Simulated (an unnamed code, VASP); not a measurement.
# AlN: results and run times by method

The system is a periodic cell of composition AlN. A run at the HSE06 level (36 atoms, 1×1×2 shifted k mesh) needed 13 min in VASP, with 1 MPI rank on an AMD EPYC (Zen 5).

Cell: 36 atoms, space group P6_3mc, edges of 9.389, 9.389 and 5.017 Å, angles of 90°, 90° and 120°, 10.64 Å³ per atom. Single points with forces and stress, run with VASP 6.6.1. Settings: plane waves to 520 eV with PAW (Al, N); a 1×1×2 shifted k mesh; no spin polarisation.
- PBE (symmetry off; also fields on a grid): 11 min with 1 MPI rank on an AMD EPYC 9R14 (Zen 4); gap 5.44 eV, pressure −0.2 GPa, largest force 0.024 eV/Å
- HSE06 (PRECFOCK = Fast; symmetry off): 13 min with 1 MPI rank on an AMD EPYC (Zen 5); gap 6.80 eV, pressure −5.6 GPa, largest force 0.034 eV/Å
- HSE06 (PRECFOCK = Fast): 25 min on one NVIDIA H100 GPU and 1 MPI rank on an AMD EPYC 7R13 (Zen 3); gap 6.78 eV, pressure −5.4 GPa, largest force 0.025 eV/Å

No ratio to PBE is drawn for HSE06 (CPU) or HSE06 (GPU), since the runs differ in hardware and settings. From PBE to HSE06 (CPU) the gap goes from 5.44 to 6.80 eV. The times of HSE06 (CPU) and HSE06 (GPU) include a first step with PBE, which took 2.1 min and 55 s.

Another cell: 36 atoms, space group P6_3mc, edges of 7.331 Å, angles of 78.9°, 10.40 Å³ per atom. Single point with forces and stress, computed with the unnamed code. Settings: plane waves to 500 eV with PAW; a 2×2×2 shifted k mesh; no spin polarisation. r²SCAN result: gap 5.96 eV, pressure 0.0 GPa.

Each step of the HSE06 (CPU) run was launched with `mpirun -np 1 vasp_std > vasp.out`.

Times are wall-clock times, each measured once on a shared host, where other jobs can slow it. Other jobs may have used the GPU too. The unnamed code was a development build of December 2026. Gaps are read on the k mesh, which can miss the band edges. The 1×1×2 mesh is coarse, and a denser one would cost more. The results hold for the settings shown, and need not be converged.
